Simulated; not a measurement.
# C2H4AlCl at 6 levels of theory: results, times and hardware

C2H4AlCl has 8 atoms, and is taken here as neutral and with spin multiplicity 1. A run at the CCSD(T)/def2-TZVPP level (202 basis functions) took 48 s, on 2 threads of an Arm Neoverse V2. Every run below took under a minute.

Neighbour distances: Al–Cl 2.17 Å, C–C 1.33 Å, C–H 1.08 to 1.09 Å. No bond of normal length joins AlCl and C2H4, which come within 3.13 Å. Single points, run with an electronic-structure code. Settings: def2-TZVPP (202 functions). Hardware for each run: 2 threads of an Arm Neoverse V2.

| Method | Energy (hartree) | Correlation energy (hartree) | HOMO–LUMO gap (eV) | Wall time | Notes |
| --- | --- | --- | --- | --- | --- |
| PBE-D4 | −780.89077 | – | – | 2.0 s |  |
| r²SCAN-D4 | −781.20770 | – | – | 4.4 s |  |
| B3LYP-D4 | −781.37823 | – | – | 2.6 s |  |
| PBE0-D4 | −780.95865 | – | 4.86 | 2.8 s |  |
| ωB97M-V | −781.24378 | – | – | 8.5 s |  |
| CCSD(T) | −780.22055 | −0.65815 | – | 48 s | 12 frozen orbitals |

At the same numerical settings on the same kind of machine, r²SCAN-D4 took about 2.2 times as long as PBE-D4, ωB97M-V about 4.2 times and CCSD(T) about 23 times.

The CCSD(T) run was launched with `dft run in.yaml --threads 2 --pin off --events-out ev --progress --plain --max-ram 4352MiB`.

Each time is the wall time of a single run on a host shared with other jobs, which makes it rough. The program was a development build of December 2026, and later builds may differ in speed. Unless noted, its times include a search for a lower state from other starts. The results hold for the settings shown, and need not be converged.
